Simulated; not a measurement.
The cost of calculations on C2H9NSi2

C2H9NSi2 (SMILES CC=N[SiH2][SiH3]) has 14 atoms, and is taken here as neutral and with spin multiplicity 1. A run at the r²SCAN-D4/def2-SVP level (123 basis functions) finished in 2.3 s, on 2 threads of an Intel Xeon at 2.7 GHz.

Neighbour distances include: Si–Si 2.30 Å, Si–N 1.71 Å, C–N 1.25 Å, C–C 1.49 Å. Single points, run with an electronic-structure code. Each run used 2 threads of an Intel Xeon at 2.7 GHz.

Method     Basis                     Energy (hartree)  Wall time  Notes
r²SCAN-D4  def2-SVP (123 functions)  −714.92589        2.3 s      no search from other starts
HF         STO-3G (42 functions)     −704.98784        0.31 s

No ratio is drawn from the two times, since the runs differ in settings.

The r²SCAN-D4/def2-SVP run was launched with:
    dft run input.yaml --threads 2 --pin off --max-ram 4350MiB --events-out events.jsonl --progress --plain --runs-dir runs

Times are wall-clock times, each measured once on a host shared with other jobs, which makes it rough. The times of the program are those of a development build of December 2026. Unless noted, its times include a search for a lower state from other starts. The results hold for the settings shown, and need not be converged.
